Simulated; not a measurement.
# The cost of calculations on CHFINaSi

CHFINaSi has 6 atoms, and is taken here as neutral and with spin multiplicity 1. A run at the CCSD(T)/def2-SVP level (92 basis functions) needed 19 s, on 1 thread of an Arm Neoverse V1. Every run below took under a minute.

Neighbour distances include: Na–I 2.95 Å, C–I 2.19 Å, Na–Si 2.89 Å, Si–F 1.75 Å. Single points, computed with an electronic-structure code. Settings: core potential. Hardware for each run: 1 thread of an Arm Neoverse V1.
- PBE0 (def2-TZVPD, 223 functions; also forces): 21 s; energy −887.80733 hartree, HOMO–LUMO gap 4.26 eV, dipole 5.81 D
- MP2 (def2-TZVPP, 200 functions; 12 frozen orbitals): 11 s; energy −886.63586 hartree, correlation energy −1.19779 hartree
- CCSD(T) (def2-SVP, 92 functions; 12 frozen orbitals): 19 s; energy −885.67744 hartree, correlation energy −0.57999 hartree

No ratio to PBE0/def2-TZVPD is drawn for MP2/def2-TZVPP or CCSD(T)/def2-SVP, since the runs differ in settings.

Another geometry was used too. Neighbour distances include: Na–I 3.62 Å, C–I 2.25 Å, Na–Si 2.79 Å, Si–F 1.75 Å. Single point, run with an electronic-structure code. Settings: def2-SVP (92 functions); no search from other starts; core potential. r²SCAN-D4 took 4.5 s on 1 thread of an Arm Neoverse V1. Result: energy −887.78299 hartree.

The CCSD(T)/def2-SVP run was launched with `dft run input.yaml --threads 1 --pin off --max-ram 2610MiB --events-out events.jsonl --progress --plain --runs-dir runs`.

Each time is the wall time of a single run on a shared host, where other jobs can slow it. The times of the program are those of a development build of December 2026. Unless noted, its times include a search for a lower state from other starts. Results belong to these settings; their convergence is not shown here.
